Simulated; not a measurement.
# How long does CCSD(T) take for CH3SiSn?

CH3SiSn (SMILES [CH2][SiH]=[Sn]) has 6 atoms, and is taken here as neutral and with spin multiplicity 2. A run at the CCSD(T)/def2-SVP level (73 basis functions) needed 28 s, on 1 thread of an Intel Xeon Platinum 8259CL (Cascade Lake). Every run below took under five minutes.

Neighbour distances: Sn–Si 2.60 Å, Si–C 1.74 Å, Si–H 1.50 Å, C–H 1.10 Å. Single points, computed with an electronic-structure code. Settings: unrestricted; core potential. Each run used 1 thread of an Intel Xeon Platinum 8259CL (Cascade Lake).

| Method | Basis | Energy (hartree) | Correlation energy (hartree) | Dipole (D) | Wall time | Notes |
| --- | --- | --- | --- | --- | --- | --- |
| PBE0 | def2-TZVPD (163 functions) | −543.48905 | – | 0.94 | 48 s | also forces |
| MP2 | def2-TZVPP (165 functions) | −542.41008 | −0.54209 | – | 77 s | 10 frozen orbitals |
| CCSD(T) | def2-SVP (73 functions) | −542.06537 | −0.34892 | – | 28 s | 10 frozen orbitals |

No ratio to PBE0/def2-TZVPD is drawn for MP2/def2-TZVPP or CCSD(T)/def2-SVP, since the runs differ in settings. ⟨S²⟩ of the unrestricted determinant reaches 1.35, against 0.75 for a pure spin state. The T1 diagnostic reaches 0.050, so coupled cluster is less dependable here than usual.

Another geometry was used too. Neighbour distances: Sn–Si 2.50 Å, Si–C 1.78 Å, Si–H 1.48 Å, C–H 1.08 Å. Single point, computed with an electronic-structure code. Settings: def2-SVP (73 functions); unrestricted; no search from other starts; core potential. r²SCAN-D4 took 5.4 s on 1 thread of an Intel Xeon Platinum 8259CL (Cascade Lake). Result: energy −543.53159 hartree.

The CCSD(T)/def2-SVP run was launched with `dft run input.yaml --threads 1 --pin off --max-ram 2610MiB --events-out events.jsonl --progress --plain --runs-dir runs`.

Times are wall-clock times, each measured once on a host shared with other jobs, which makes it rough. The times of the program are those of a development build of December 2026. Unless noted, its times include a search for a lower state from other starts. Results belong to these settings; their convergence is not shown here.
